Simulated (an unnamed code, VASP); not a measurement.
# The cost of calculations on MgZn15O16

The system is a periodic cell of composition MgZn15O16. A run at the HSE06 level (64 atoms, 1×1×1 k mesh) needed 26 min in VASP, on one NVIDIA H100 GPU and 1 MPI rank on an AMD EPYC 7R13 (Zen 3).

Cell: 64 atoms, space group Cmmm, edges of 8.525 Å, angles of 90°, 9.68 Å³ per atom. Single points with forces and stress, run with VASP 6.6.1. Settings: plane waves to 520 eV with PAW (Mg, O, Zn); no spin polarisation.

| Method | k mesh | Gap (eV) | Pressure (GPa) | Largest force (eV/Å) | Wall time | Hardware | Notes |
| --- | --- | --- | --- | --- | --- | --- | --- |
| PBEsol | 1×1×1 shifted | 2.39 | 1.1 | 0.047 | 58 min | 1 MPI rank, AMD EPYC 7R13 (Zen 3) | symmetry off |
| r²SCAN | 1×1×1 | 1.66 | 1.8 | 0.134 | 19 min | 1 MPI rank, Intel Xeon Platinum 8375C (Ice Lake) |  |
| HSE06 | 1×1×1 | 2.85 | 2.5 | 0.132 | 26 min | 1 × NVIDIA H100 + 1 MPI rank, AMD EPYC 7R13 (Zen 3) | PRECFOCK = Fast; also fields on a grid |

No ratio to PBEsol is drawn for r²SCAN or HSE06, since the runs differ in hardware and settings. The times of r²SCAN and HSE06 include a first step with PBE, which took 4.2 min and 2.2 min.

The cell is the same as above. Single points with forces, populations and analysis of states, run with the unnamed code. Settings: a 1×1×1 k mesh; no spin polarisation. Each run used one NVIDIA GB200 GPU and 8 threads of an Arm Neoverse V2.

| Method | Basis | Gap (eV) | Largest force (eV/Å) |
| --- | --- | --- | --- |
| r²SCAN | PAW, 500 eV | 1.68 | 0.083 |
| HSE06 | PAW, 420 eV | 2.88 | 0.095 |

Each step of the HSE06 (VASP) run was launched with `mpirun -np 1 vasp_gam > vasp.out`.

Times are wall-clock times, each measured once on a shared host, where other jobs can slow it. Other jobs may have used the GPU too. Gaps are read on the k mesh, which can miss the band edges. The 1×1×1 mesh is coarse, and a denser one would cost more. Results belong to these settings; their convergence is not shown here.
